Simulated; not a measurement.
# La2O at 2 levels of theory: results, times and hardware

The system is a crystal of composition La2O. A run at the r²SCAN level (9 atoms, 12×12×2 k mesh) needed 39 s, on 1 thread of an Intel Xeon 6975P-C (Granite Rapids).

Cell: 9 atoms, space group P-3m1, edges of 3.826, 3.826 and 19.106 Å, angles of 90°, 90° and 120°, 26.91 Å³ per atom. Single points with forces and stress, run with an electronic-structure code. Settings: no spin polarisation. Each one ran with 1 thread of an Intel Xeon 6975P-C (Granite Rapids).

| Method | Basis | k mesh | Gap (eV) | Pressure (GPa) | Largest force (eV/Å) | Wall time |
| --- | --- | --- | --- | --- | --- | --- |
| PBE | PAW, 420 eV | 6×6×1 | none | −0.1 | 0.046 | 4.5 s |
| r²SCAN | PAW, 500 eV | 12×12×2 | none | −0.2 | 0.147 | 39 s |

No ratio is drawn from the two times, since the runs differ in settings.

The r²SCAN run was launched with `dft run input.yaml --threads 1 --pin off --max-ram 2560MiB --backend cpu --events-out ev --progress --plain --runs-dir out`.

Each time is the wall time of a single run on a shared host, where other jobs can slow it. The times of the program are those of a development build of December 2026. The results hold for the settings shown, and need not be converged.
